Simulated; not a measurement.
# Timings for CuGaSe2: PBEsol, HSE06 and more

The system is a periodic cell of composition CuGaSe2. A run at the HSE06 level (64 atoms, 1×1×1 shifted k mesh) took 1.8 min, on one NVIDIA GB300 GPU and 8 threads of an Arm Neoverse V2. Every run below took under five minutes.

Cell: 64 atoms, space group I-42d, edges of 11.140, 11.140 and 11.071 Å, angles of 90°, 21.47 Å³ per atom. Single points with forces, populations and analysis of states, computed with an electronic-structure code. Settings: no spin polarisation. Hardware for each run: one NVIDIA GB300 GPU and 8 threads of an Arm Neoverse V2.

| Method | Basis | k mesh | Gap (eV) | Largest force (eV/Å) | Wall time | Notes |
| --- | --- | --- | --- | --- | --- | --- |
| PBEsol | PAW, 420 eV | 1×1×1 | 0.10 | 0.145 | 5.7 s | also stress |
| r²SCAN | PAW, 500 eV | 1×1×1 shifted | 1.60 | 0.266 | 24 s | symmetry off |
| HSE06 | PAW, 420 eV | 1×1×1 shifted | 2.42 | 0.487 | 1.8 min | symmetry off |

No ratio to PBEsol is drawn for r²SCAN or HSE06, since the runs differ in settings.

The starting cell is the same as above. Relaxation of the atoms, computed with an electronic-structure code. Further output: populations and analysis of states. Settings: plane waves to 420 eV with PAW; a 1×1×1 shifted k mesh; no spin polarisation; symmetry off. HSE06 took 2.7 min on one NVIDIA GB300 GPU and 8 threads of an Arm Neoverse V2. Result: gap 2.55 eV.

The HSE06 (relaxation) run was launched with `dft run in.yaml --threads 8 --pin off --max-ram 76000MiB --runs-dir r --events-out ev --progress --plain --backend cuda --devices 0,`.

Times are wall-clock times, each measured once on a host shared with other jobs, which makes it rough. Other jobs may have used the GPU too. The program was a development build of December 2026, and later builds may differ in speed. Gaps are read on the k mesh, which can miss the band edges. Results belong to these settings; their convergence is not shown here.
